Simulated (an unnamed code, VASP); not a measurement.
# What r²SCAN cost for PtInBr5

The system is a crystal of composition PtInBr5. A relaxation of cell and atoms at the r²SCAN+rVV10 level (7 atoms, 6×6×4 k mesh) finished in 94 min in VASP, with 1 MPI rank on an Intel Xeon.

Starting cell: 7 atoms, space group P4/mmm, edges of 4.940, 4.940 and 6.869 Å, angles of 90°, 23.95 Å³ per atom. Relaxation of cell and atoms, run with VASP 6.6.1. Settings: plane waves to 550 eV with PAW (Br, In_d, Pt); a 6×6×4 k mesh; no spin polarisation. r²SCAN+rVV10 took 94 min with 1 MPI rank on an Intel Xeon. Result: relaxed volume 24.78 Å³/atom, no gap.

The time of r²SCAN+rVV10 includes a first relaxation with PBE, which took 17 min.

Starting cell: 7 atoms, space group P4/mmm, edges of 5.031, 5.031 and 8.766 Å, angles of 90°, 31.70 Å³ per atom. Relaxation of cell and atoms, run with the unnamed code. Further output: fields on a grid. Settings: plane waves to 420 eV with PAW; a 4×4×4 k mesh; no spin polarisation; PBEsol. Result: relaxed volume 23.95 Å³/atom, no gap.

Each step of the r²SCAN+rVV10 run was launched with `mpirun -np 1 vasp_std > vasp.out`.

Times are wall-clock times, each measured once on a shared host, where other jobs can slow it. The unnamed code was a development build of December 2026. Results belong to these settings; their convergence is not shown here.
